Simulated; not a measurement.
Timings for CH6F2Ge2: r²SCAN, CCSD(T) and more

CH6F2Ge2 (SMILES [CH3][GeH2][GeH]([F])[F]) has 11 atoms, and is taken here as neutral and with spin multiplicity 1. A run at the CCSD(T)/def2-SVP level (136 basis functions) took 2.5 min, on 2 threads of an AMD EPYC (Zen 3). Every run below took under five minutes.

Neighbour distances include: Ge–Ge 2.41 Å, Ge–F 1.75 Å, Ge–C 1.95 Å, Ge–H 1.54 Å. Single points, run with an electronic-structure code. Each run used 2 threads of an AMD EPYC (Zen 3).

Method   Basis                       Energy (hartree)  Correlation energy (hartree)  HOMO–LUMO gap (eV)  Dipole (D)  Wall time  Notes
PBE0     def2-SVPD (190 functions)   −4394.04297       –                             8.02                3.15        31 s       also forces
MP2      def2-TZVPP (273 functions)  −4392.36703       −1.19364                      –                   –           38 s       21 frozen orbitals
CCSD(T)  def2-SVP (136 functions)    −4391.36498       −1.02606                      –                   –           2.5 min    21 frozen orbitals

No ratio to PBE0/def2-SVPD is drawn for MP2/def2-TZVPP or CCSD(T)/def2-SVP, since the runs differ in settings.

Another geometry was used too. Neighbour distances include: Ge–Ge 2.43 Å, Ge–F 1.77 Å, Ge–C 1.97 Å, Ge–H 1.51 to 1.53 Å. Single point, computed with an electronic-structure code. Settings: def2-SVP (136 functions); no search from other starts. r²SCAN-D4 took 8.4 s on 2 threads of an AMD EPYC (Zen 3). Result: energy −4394.65911 hartree.

The CCSD(T)/def2-SVP run was launched with:
    dft run input.yaml --threads 2 --pin off --max-ram 4350MiB --events-out events.jsonl --progress --plain --runs-dir runs

Each time is the wall time of a single run on a host shared with other jobs, which makes it rough. The program was a development build of December 2026, and later builds may differ in speed. Unless noted, its times include a search for a lower state from other starts. The results hold for the settings shown, and need not be converged.
